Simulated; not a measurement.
# What revPBE0 and r²SCAN0 cost for CH3Se2

CH3Se2 has 6 atoms, and is taken here with a charge of −1 and with spin multiplicity 1. A run at the r²SCAN0-D4/aug-pcseg-2 level (233 basis functions) needed 2.5 s, on 4 threads of an Intel Xeon Platinum 8488C (Sapphire Rapids). Every run below took under ten seconds.

Neighbour distances: Se–Se 2.22 Å, C–Se 2.00 Å, C–H 1.07 to 1.24 Å. The geometry need not be a minimum. Single point with forces, computed with an electronic-structure code. Settings: def2-TZVPP (169 functions); density fitting. revPBE0 took 1.7 s on 4 threads of an Intel Xeon Platinum 8488C (Sapphire Rapids). Result: energy −4842.73831 hartree.

Another geometry was used too. Neighbour distances: Se–Se 2.50 Å, C–Se 2.18 Å, C–H 1.22 Å. The geometry need not be a minimum. Single point, run with an electronic-structure code. Settings: aug-pcseg-2 (233 functions). r²SCAN0-D4 took 2.5 s on 4 threads of an Intel Xeon Platinum 8488C (Sapphire Rapids). Result: energy −4843.06299 hartree.

The r²SCAN0-D4/aug-pcseg-2 run was launched with `dft run in.yaml --threads 4 --pin off --events-out ev --progress --plain --max-ram 10444MiB`.

Times are wall-clock times, each measured once on a shared host, where other jobs can slow it. The program was a development build of December 2026, and later builds may differ in speed. Unless noted, its times include a search for a lower state from other starts. The results hold for the settings shown, and need not be converged.
